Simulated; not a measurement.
Timings for CuSbPH2: MP2 and CCSD(T)

CuSbPH2 has 5 atoms, and is taken here with a charge of −1 and with spin multiplicity 1. A run at the CCSD(T)/def2-SVPD level (106 basis functions) needed 29 s, on 2 threads of an Arm Neoverse V1. Every run below took under a minute.

Neighbour distances include: Cu–Sb 2.58 Å, Sb–P 2.36 Å, Cu–P 2.28 Å, Sb–H 1.98 Å. Single points, computed with an electronic-structure code. Settings: core potential. Hardware for each run: 2 threads of an Arm Neoverse V1.

Method   Basis                        Energy (hartree)  Correlation energy (hartree)  Wall time  Notes
MP2      def2-TZVPPD (205 functions)  −2221.54120       −1.46015                      15 s       14 frozen orbitals
CCSD(T)  def2-SVPD (106 functions)    −2220.47252       −0.74128                      29 s       14 frozen orbitals

No cost ratio is given, since the runs differ in settings.

The CCSD(T)/def2-SVPD run was launched with:
    dft run input.yaml --threads 2 --pin off --max-ram 4350MiB --events-out events.jsonl --progress --plain --runs-dir runs

Times are wall-clock times, each measured once on a shared host, where other jobs can slow it. The times of the program are those of a development build of December 2026. Unless noted, its times include a search for a lower state from other starts. The results hold for the settings shown, and need not be converged.
